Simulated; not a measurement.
# What PBE and CCSD(T) cost for CHSSi

CHSSi has 4 atoms, and is taken here with a charge of +1 and with spin multiplicity 1. A run at the CCSD(T)/def2-TZVPP level (129 basis functions) took 8.5 s, on 2 threads of an Arm Neoverse V1.

Neighbour distances: C–S 1.57 Å, Si–C 1.76 Å, S–H 1.37 Å. Single points, computed with an electronic-structure code. Settings: def2-TZVPP (129 functions). Hardware for each run: 2 threads of an Arm Neoverse V1.

| Method | Energy (hartree) | Correlation energy (hartree) | HOMO–LUMO gap (eV) | Wall time | Notes |
| --- | --- | --- | --- | --- | --- |
| PBE-D4 | −725.65391 | – | – | 1.3 s |  |
| r²SCAN-D4 | −725.93008 | – | – | 3.0 s |  |
| B3LYP-D4 | −726.05773 | – | – | 1.6 s |  |
| PBE0-D4 | −725.70279 | – | 2.65 | 1.5 s |  |
| ωB97M-V | −725.96559 | – | – | 4.7 s |  |
| CCSD(T) | −725.00893 | −0.44926 | – | 8.5 s | 11 frozen orbitals |

On like hardware and at like settings, r²SCAN-D4 took about 2.3 times as long as PBE-D4, ωB97M-V about 3.6 times and CCSD(T) about 6.5 times.

The CCSD(T) run was launched with `dft run in.yaml --threads 2 --pin off --events-out ev --progress --plain --max-ram 4352MiB`.

Times are wall-clock times, each measured once on a host shared with other jobs, which makes it rough. The times of the program are those of a development build of December 2026. Unless noted, its times include a search for a lower state from other starts. Results belong to these settings; their convergence is not shown here.
